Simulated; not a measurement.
BSiHOCl: results and run times by method

BSiHOCl (SMILES Cl[Si+]1BO1) has 5 atoms, and is taken here with a charge of +1 and with spin multiplicity 1. A run at the r²SCAN-D4/def2-SVP level (69 basis functions) finished in 0.86 s, on 1 thread of an Intel Xeon 6975P-C (Granite Rapids).

Neighbour distances include: Si–Cl 1.93 Å, Si–O 1.82 Å, B–Si 1.95 Å, B–O 1.28 Å. Single points, run with an electronic-structure code. Each run used 1 thread of an Intel Xeon 6975P-C (Granite Rapids).

Method     Basis                    Energy (hartree)  HOMO–LUMO gap (eV)  Wall time  Notes
r²SCAN-D4  def2-SVP (69 functions)  −849.67666        3.91                0.86 s     no search from other starts
HF         STO-3G (29 functions)    −838.78893        –                   0.10 s

No cost ratio is given, since the runs differ in settings.

The r²SCAN-D4/def2-SVP run was launched with:
    dft run input.yaml --threads 1 --pin off --max-ram 2610MiB --events-out events.jsonl --progress --plain --runs-dir runs

Each time is the wall time of a single run on a host shared with other jobs, which makes it rough. The program was a development build of December 2026, and later builds may differ in speed. Unless noted, its times include a search for a lower state from other starts. Results belong to these settings; their convergence is not shown here.
